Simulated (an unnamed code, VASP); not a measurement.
# Timings for NaScSe2: PBE, HSE06 and more

The system is a crystal of composition NaScSe2. A run at the HSE06 level (4 atoms, 4×4×4 k mesh) finished in 45 min in VASP, with 1 MPI rank on an AMD EPYC (Zen 5).

Cell: 4 atoms, space group P4/mmm, edges of 4.005, 4.005 and 5.428 Å, angles of 90°, 21.76 Å³ per atom. Single points with forces and stress, computed with VASP 6.6.1. Settings: plane waves to 520 eV with PAW (Na_pv, Sc_sv, Se); no spin polarisation. Each one ran with 1 MPI rank on an AMD EPYC (Zen 5).

| Method | k mesh | Gap (eV) | Pressure (GPa) | Wall time | Notes |
| --- | --- | --- | --- | --- | --- |
| PBE | 6×6×6 | none | 1.1 | 43 s |  |
| r²SCAN | 6×6×6 | 0.18 | 0.1 | 2.8 min |  |
| HSE06 | 4×4×4 | 0.66 | −0.1 | 45 min |  |
| PBE0 | 4×4×4 | 1.36 | −0.2 | 48 min | also fields on a grid |

On like hardware and at like settings, r²SCAN took about 4.0 times as long as PBE. No ratio to PBE is drawn for HSE06 or PBE0, since the runs differ in settings. r²SCAN gives a gap of 0.18 eV where PBE gives none. The times of r²SCAN, HSE06 and PBE0 include a first step with PBE, which took 37 s, 23 s and 25 s.

Starting cell: 4 atoms, space group P4/mmm, edges of 4.025, 4.025 and 5.462 Å, angles of 90°, 22.12 Å³ per atom. Relaxations of cell and atoms, run with the unnamed code. Settings: a 6×6×4 k mesh; no spin polarisation. Each run used 2 threads of an Arm Neoverse V1.

| Method | Basis | Relaxed volume (Å³/atom) | Gap (eV) |
| --- | --- | --- | --- |
| LDA | PAW, 420 eV | 20.35 | none |
| r²SCAN | PAW, 500 eV | 21.76 | 0.17 |

Starting cell: 4 atoms, space group P4/mmm, edges of 4.005, 4.005 and 5.428 Å, angles of 90°, 21.76 Å³ per atom. Relaxation of cell and atoms, run with VASP 6.6.1. Settings: plane waves to 600 eV with PAW (Na_pv, Sc_sv, Se); a 4×4×4 k mesh; no spin polarisation. HSE06 took 74 min with 4 MPI ranks on an Intel Xeon 6975P-C (Granite Rapids). Result: relaxed volume 21.74 Å³/atom, gap 0.68 eV.

The time of HSE06 includes a first step with PBE, which took 13 s.

Each step of the HSE06 (single point) run was launched with `mpirun -np 1 vasp_std > vasp.out`.

Each time is the wall time of a single run on a host shared with other jobs, which makes it rough. The unnamed code was a development build of December 2026. Gaps are read on the k mesh, which can miss the band edges. The results hold for the settings shown, and need not be converged.
